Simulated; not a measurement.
# C2H8Be2 at 11 levels of theory: results, times and hardware

C2H8Be2 has 12 atoms, and is taken here as neutral and with spin multiplicity 1. A run at the CCSD(T)/def2-TZVPP level (212 basis functions) took 88 s, on 2 threads of an Arm Neoverse V1, building on an earlier run. Every run below took under five minutes.

Neighbour distances: Be–C 1.69 Å, Be–Be 2.02 Å, C–H 1.10 to 1.11 Å, Be–H 1.49 Å. Single points, run with an electronic-structure code. Settings: no search from other starts; started from an earlier run. Hardware for each run: 2 threads of an Arm Neoverse V1.

| Method | Basis | Energy (hartree) | Correlation energy (hartree) | HOMO–LUMO gap (eV) | Wall time | Notes |
| --- | --- | --- | --- | --- | --- | --- |
| LDA | def2-TZVP (148 functions) | −109.32452 | – | 4.00 | 1.0 s |  |
| PBE-D4 | def2-TZVP (148 functions) | −110.36618 | – | 4.15 | 1.6 s |  |
| r²SCAN-D4 | def2-TZVP (148 functions) | −110.48093 | – | 4.78 | 3.1 s |  |
| HF | def2-TZVP (148 functions) | −109.70338 | – | 12.46 | 0.60 s |  |
| HSE06-D4 | def2-TZVP (148 functions) | −110.39134 | – | 5.54 | 1.8 s |  |
| PBE0-D4 | def2-TZVP (148 functions) | −110.40060 | – | 6.32 | 1.8 s |  |
| ωB97M-V | def2-TZVP (148 functions) | −110.47238 | – | 10.32 | 7.5 s |  |
| PBE-QIDH | def2-TZVP (148 functions) | −110.38536 | – | – | 7.5 s | 2 frozen orbitals; also forces |
| MP2 | def2-TZVP (148 functions) | −110.21540 | −0.51202 | – | 1.1 s | 2 frozen orbitals |
| RPA@PBE | def2-TZVP (148 functions) | −110.61578 | −0.93992 | – | 3.2 s | 2 frozen orbitals |
| CCSD(T) | def2-TZVPP (212 functions) | −110.31686 | −0.61012 | – | 88 s | 2 frozen orbitals |

No ratio to PBE-D4/def2-TZVP is drawn for the higher levels, because of different settings or a start from an earlier run.

The CCSD(T)/def2-TZVPP run was launched with `dft run in.yaml --threads 2 --pin off --events-out ev --progress --plain --max-ram 4352MiB`.

Times are wall-clock times, each measured once on a host shared with other jobs, which makes it rough. The times of the program are those of a development build of December 2026. The results hold for the settings shown, and need not be converged.
